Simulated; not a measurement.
# LiAlBH3O2: results and run times by method

LiAlBH3O2 (SMILES [Li][O]B[O][AlH2]) has 8 atoms, and is taken here as neutral and with spin multiplicity 3, which need not be its ground state. A run at the PBE0/def2-TZVPD level (204 basis functions) needed 18 s, on 2 threads of an Arm Neoverse V1.

Neighbour distances include: Al–O 1.68 Å, B–O 1.32 to 1.38 Å, Li–O 1.63 Å, Al–H 1.59 Å. Single point, computed with an electronic-structure code. Settings: def2-TZVPD (204 functions); unrestricted. PBE0 took 18 s on 2 threads of an Arm Neoverse V1. Result: energy −426.81452 hartree.

Another geometry was used too. Neighbour distances include: Al–O 1.64 Å, B–O 1.30 to 1.39 Å, Li–O 1.57 Å, Al–H 1.54 Å. Single point, run with an electronic-structure code. Settings: def2-SVP (84 functions); unrestricted; no search from other starts. r²SCAN-D4 took 4.8 s on 2 threads of an Arm Neoverse V1. Result: energy −426.71788 hartree.

The PBE0/def2-TZVPD run was launched with `dft run input.yaml --threads 2 --pin off --max-ram 4350MiB --events-out events.jsonl --progress --plain --runs-dir runs`.

Each time is the wall time of a single run on a host shared with other jobs, which makes it rough. The times of the program are those of a development build of December 2026. Unless noted, its times include a search for a lower state from other starts. Results belong to these settings; their convergence is not shown here.
